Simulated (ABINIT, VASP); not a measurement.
# How long does PBE0 take for AgB?

The system is a crystal of composition AgB. A run at the PBE0 level (2 atoms, 5×5×5 k mesh) finished in 4.0 min in VASP, with 1 MPI rank on an Intel Xeon (Emerald Rapids).

Cell: 2 atoms, space group Pm-3m, edges of 3.006 Å, angles of 90°, 13.58 Å³ per atom. Single point with fields on a grid, computed with VASP 6.6.1. Settings: plane waves to 420 eV with PAW (Ag, B); a 5×5×5 k mesh; no spin polarisation. PBE0 took 4.0 min with 1 MPI rank on an Intel Xeon (Emerald Rapids). Result: no gap, pressure −7.1 GPa.

The time of PBE0 includes a first step with PBE, which took 4.2 s.

Another cell: 2 atoms, space group Pm-3m, edges of 2.858 Å, angles of 90°, 11.68 Å³ per atom. Single point with stress, computed with ABINIT 10.8.3 (patched build). Settings: plane waves to 1116 eV with PseudoDojo NC SR PBEsol v0.4.1 standard; a 7×7×7 k mesh; no spin polarisation. Result: no gap, pressure −0.1 GPa.

Each step of the PBE0 run was launched with `mpirun -np 1 vasp_std > vasp.out`.

Times are wall-clock times, each measured once on a shared host, where other jobs can slow it. The results hold for the settings shown, and need not be converged.
